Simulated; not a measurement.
CH9GeInOSi at 9 levels of theory: results, times and hardware

CH9GeInOSi (SMILES O[CH2][In]([SiH3])[GeH3]) has 14 atoms, and is taken here as neutral and with spin multiplicity 1. A run at the CCSD(T)/def2-SVP level (149 basis functions) took 4.7 s, on one NVIDIA H100 GPU and 2 threads of an AMD EPYC 7R13 (Zen 3). Every run below took under a minute.

Neighbour distances include: In–Ge 2.62 Å, In–Si 2.58 Å, In–C 2.18 Å, C–O 1.42 Å. Single points, run with an electronic-structure code. Settings: core potential. Each run used one NVIDIA H100 GPU and 2 threads of an AMD EPYC 7R13 (Zen 3).

Method      Basis                       Energy (hartree)  Correlation energy (hartree)  HOMO–LUMO gap (eV)  Dipole (D)  Wall time  Notes
LDA         def2-TZVPP (328 functions)  −2669.80283       –                             3.06                –           12 s
revPBE-D4   def2-TZVPP (328 functions)  −2675.22782       –                             3.20                –           13 s
B97M-V      def2-TZVPP (328 functions)  −2674.92257       –                             3.37                –           14 s
r²SCAN-D4   def2-TZVPP (328 functions)  −2675.38015       –                             3.52                1.97        14 s       also forces
HSE06-D4    def2-TZVPP (328 functions)  −2674.88523       –                             4.11                –           9.0 s
PBE0-D4     def2-TZVPP (328 functions)  −2674.89974       –                             4.85                –           12 s
r²SCAN0-D4  def2-TZVPP (328 functions)  −2675.31011       –                             5.08                –           8.0 s
PBE-QIDH    def2-TZVPP (328 functions)  −2674.25589       –                             –                   –           9.0 s      20 frozen orbitals
CCSD(T)     def2-SVP (149 functions)    −2671.83917       −0.84049                      –                   –           4.7 s      20 frozen orbitals

No ratio to LDA/def2-TZVPP is drawn for the higher levels, because of different settings or a GPU on a shared host. A busy host probably lengthened the runs of B97M-V/def2-TZVPP, r²SCAN-D4/def2-TZVPP and PBE0-D4/def2-TZVPP.

The CCSD(T)/def2-SVP run was launched with:
    dft run in.yaml --threads 2 --pin off --events-out ev --progress --plain --max-ram 32768MiB --backend cuda --devices 0, --max-vram 18GiB

Each time is the wall time of a single run on a host shared with other jobs, which makes it rough. Other jobs may have used the GPU too. The program was a development build of December 2026, and later builds may differ in speed. Unless noted, its times include a search for a lower state from other starts. The results hold for the settings shown, and need not be converged.
